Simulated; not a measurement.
Bi2F6 at 7 levels of theory: results, times and hardware

Bi2F6 has 8 atoms, and is taken here as neutral and with spin multiplicity 1. A run at the CCSD(T)/def2-SVP level (136 basis functions) finished in 66 s, on 4 threads of an Arm Neoverse V1, building on an earlier run.

Neighbour distances: Bi–Bi 3.53 Å, Bi–F 2.05 to 2.40 Å. Single points, computed with an electronic-structure code. Settings: no search from other starts; core potential; started from an earlier run. Each run used 4 threads of an Arm Neoverse V1.

Method     Basis                      Energy (hartree)  Correlation energy (hartree)  HOMO–LUMO gap (eV)  Dipole (D)  Wall time  Notes
PBE-D4     def2-TZVP (286 functions)  −1028.34573       –                             4.56                3.34        4.7 s      also forces
r²SCAN-D4  def2-TZVP (286 functions)  −1028.78946       –                             5.11                –           8.5 s
PBE0-D4    def2-TZVP (286 functions)  −1028.24689       –                             6.78                –           8.5 s
ωB97M-V    def2-TZVP (286 functions)  −1028.53916       –                             10.79               –           19 s
PBE-QIDH   def2-TZVP (286 functions)  −1027.71092       –                             –                   –           15 s       14 frozen orbitals
MP2        def2-TZVP (286 functions)  −1026.57096       −2.40630                      –                   –           10 s       14 frozen orbitals
CCSD(T)    def2-SVP (136 functions)   −1024.77176       −1.40538                      –                   –           66 s       14 frozen orbitals

No ratio to PBE-D4/def2-TZVP is drawn for the higher levels, since the runs differ in settings.

The CCSD(T)/def2-SVP run was launched with:
    dft run in.yaml --threads 4 --pin off --events-out ev --progress --plain --max-ram 4787MiB

Each time is the wall time of a single run on a host shared with other jobs, which makes it rough. The times of the program are those of a development build of December 2026. Results belong to these settings; their convergence is not shown here.
